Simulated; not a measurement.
# Fe2O at 7 levels of theory: results, times and hardware

Fe2O (SMILES [Fe][O][Fe-]) has 3 atoms, and is taken here with a charge of −1 and with spin multiplicity 8, which need not be its ground state. A run at the PBE0-D4/def2-SVPD level (91 basis functions) needed 85 s, on 4 threads of an Arm Neoverse V2.

Neighbour distances: Fe–O 1.78 Å. Single points, computed with an electronic-structure code. Settings: unrestricted. Hardware for each run: 4 threads of an Arm Neoverse V2.

| Method | Basis | Energy (hartree) | Wall time | Notes |
| --- | --- | --- | --- | --- |
| LDA | def2-TZVPPD | −2597.28364 | 1.7 min |  |
| PBE-D4 | def2-TZVPPD | −2602.18722 | 3.8 min |  |
| r²SCAN-D4 | def2-TZVPPD | −2602.65433 | 12 min |  |
| B3LYP-D4 | def2-TZVPPD | −2602.79937 | 5.3 min |  |
| PBE0-D4 | def2-SVPD (91 functions) | −2601.74838 | 85 s |  |
| ωB97M-V | def2-TZVPPD | −2602.53824 | 9.4 min |  |
| B2PLYP | def2-TZVPPD | −2602.31412 | 7.5 min | 11 frozen orbitals |

No ratio to PBE-D4/def2-TZVPPD is drawn for the higher levels, because of different settings or searches for a lower state. ⟨S²⟩ of the unrestricted determinant reaches 16.59, against 15.75 for a pure spin state.

The PBE0-D4/def2-SVPD run was launched with `dft run input.yaml --threads 4 --pin off --max-ram 10240MiB --backend cpu --events-out ev --progress --plain --runs-dir out`.

Times are wall-clock times, each measured once on a host shared with other jobs, which makes it rough. The times of the program are those of a development build of December 2026. Unless noted, its times include a search for a lower state from other starts. The results hold for the settings shown, and need not be converged.
